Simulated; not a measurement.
# NaInNH2I at 4 levels of theory: results, times and hardware

NaInNH2I (SMILES [I][In]1[NH2+][Na-]1) has 6 atoms, and is taken here as neutral and with spin multiplicity 1. A run at the CCSD(T)/def2-SVP level (91 basis functions) needed 38 s, on 1 thread of an Intel Xeon at 2.5 GHz (Skylake/Cascade Lake). Every run below took under a minute.

Neighbour distances include: In–I 2.82 Å, Na–In 3.11 Å, In–N 2.31 Å, Na–N 2.19 Å. Single points, run with an electronic-structure code. Settings: core potential. Each run used 1 thread of an Intel Xeon at 2.5 GHz (Skylake/Cascade Lake).
- PBE0 (def2-TZVPD, 205 functions; also forces): 34 s; energy −706.07377 hartree, HOMO–LUMO gap 3.40 eV, dipole 11.49 D
- MP2 (def2-TZVPP, 191 functions; 10 frozen orbitals): 25 s; energy −704.64528 hartree, correlation energy −1.17352 hartree
- CCSD(T) (def2-SVP, 91 functions; 10 frozen orbitals): 38 s; energy −703.75345 hartree, correlation energy −0.42049 hartree

No ratio to PBE0/def2-TZVPD is drawn for MP2/def2-TZVPP or CCSD(T)/def2-SVP, since the runs differ in settings.

Another geometry was used too. Neighbour distances include: In–I 2.82 Å, Na–In 3.04 Å, In–N 2.35 Å, Na–N 2.12 Å. Single point, run with an electronic-structure code. Settings: def2-SVP (91 functions); no search from other starts; core potential. r²SCAN-D4 took 7.2 s on 1 thread of an Intel Xeon at 2.5 GHz (Skylake/Cascade Lake). Result: energy −706.21193 hartree.

The CCSD(T)/def2-SVP run was launched with `dft run input.yaml --threads 1 --pin off --max-ram 2610MiB --events-out events.jsonl --progress --plain --runs-dir runs`.

Times are wall-clock times, each measured once on a shared host, where other jobs can slow it. The times of the program are those of a development build of December 2026. Unless noted, its times include a search for a lower state from other starts. The results hold for the settings shown, and need not be converged.
